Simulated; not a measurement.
# PbI2: results and run times by method

PbI2 has 3 atoms, and is taken here with a charge of +1 and with spin multiplicity 2. A run at the CCSD(T)/def2-SVP level (78 basis functions) needed 3.6 s, on 4 threads of an Intel Xeon Platinum 8581C (Emerald Rapids), building on an earlier run.

Neighbour distances: Pb–I 2.89 Å, I–I 3.33 Å. Single points, run with an electronic-structure code. Settings: unrestricted; no search from other starts; core potential; started from an earlier run. Hardware for each run: 4 threads of an Intel Xeon Platinum 8581C (Emerald Rapids).

| Method | Basis | Energy (hartree) | Correlation energy (hartree) | Wall time | Notes |
| --- | --- | --- | --- | --- | --- |
| LDA | def2-TZVP (150 functions) | −787.01998 | – | 0.75 s |  |
| PBE-D4 | def2-TZVP (150 functions) | −788.12894 | – | 1.4 s |  |
| r²SCAN-D4 | def2-TZVP (150 functions) | −788.43249 | – | 2.1 s |  |
| PBE0-D4 | def2-TZVP (150 functions) | −788.13872 | – | 1.9 s |  |
| ωB97M-V | def2-TZVP (150 functions) | −787.99027 | – | 6.5 s | also forces |
| B2PLYP | def2-TZVP (150 functions) | −787.54561 | – | 3.6 s | 12 frozen orbitals |
| MP2 | def2-TZVP (150 functions) | −786.34926 | −1.35857 | 2.8 s | 12 frozen orbitals |
| RPA@PBE | def2-TZVP (150 functions) | −786.62918 | −1.68316 | 3.0 s | 12 frozen orbitals |
| CCSD(T) | def2-SVP (78 functions) | −785.30328 | −0.34106 | 3.6 s | 12 frozen orbitals |

No ratio to PBE-D4/def2-TZVP is drawn for the higher levels, because of different settings or a start from an earlier run.

The CCSD(T)/def2-SVP run was launched with `dft run in.yaml --threads 4 --pin off --events-out ev --progress --plain --max-ram 3916MiB`.

Each time is the wall time of a single run on a shared host, where other jobs can slow it. The times of the program are those of a development build of December 2026. The results hold for the settings shown, and need not be converged.
